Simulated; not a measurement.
# Timings for Cd15HS16: PBE, HSE06 and more

The system is a supercell of composition Cd15HS16 with a charge of −1 per cell. A run at the HSE06 level (32 atoms, 1×1×1 shifted k mesh) took 1.7 min, on 8 threads of an Arm Neoverse V2, building on an earlier run.

Cell: 32 atoms, edges of 8.328, 8.328 and 13.535 Å, angles of 90°, 90° and 120°, 25.40 Å³ per atom. Single points with forces, computed with an electronic-structure code. Settings: a 1×1×1 shifted k mesh; no spin polarisation. Each run used 8 threads of an Arm Neoverse V2.

| Method | Basis | Gap (eV) | Largest force (eV/Å) | Wall time | Notes |
| --- | --- | --- | --- | --- | --- |
| PBE | PAW (an earlier set), 550 eV | 2.94 | 0.025 | 9.6 s |  |
| r²SCAN | PAW (an earlier set), 500 eV | 3.35 | 0.237 | 12 s |  |
| HSE06 | PAW (an earlier set), 420 eV | – | 0.288 | 1.7 min | started from an earlier run; also populations and analysis of states |

No ratio to PBE is drawn for r²SCAN or HSE06, since the runs differ in settings. At one k point in this cell, the results of HSE06 may be off.

The HSE06 run was launched with `dft run input.yaml --threads 8 --pin off --max-ram 19783MiB --backend cpu --events-out ev --progress --plain --runs-dir out`.

Times are wall-clock times, each measured once on a shared host, where other jobs can slow it. The times of the program are those of a development build of December 2026. Gaps lie between the cell's highest filled and lowest empty level on the k mesh. The 1×1×1 mesh is coarse, and a denser one would cost more. The results hold for the settings shown, and need not be converged.
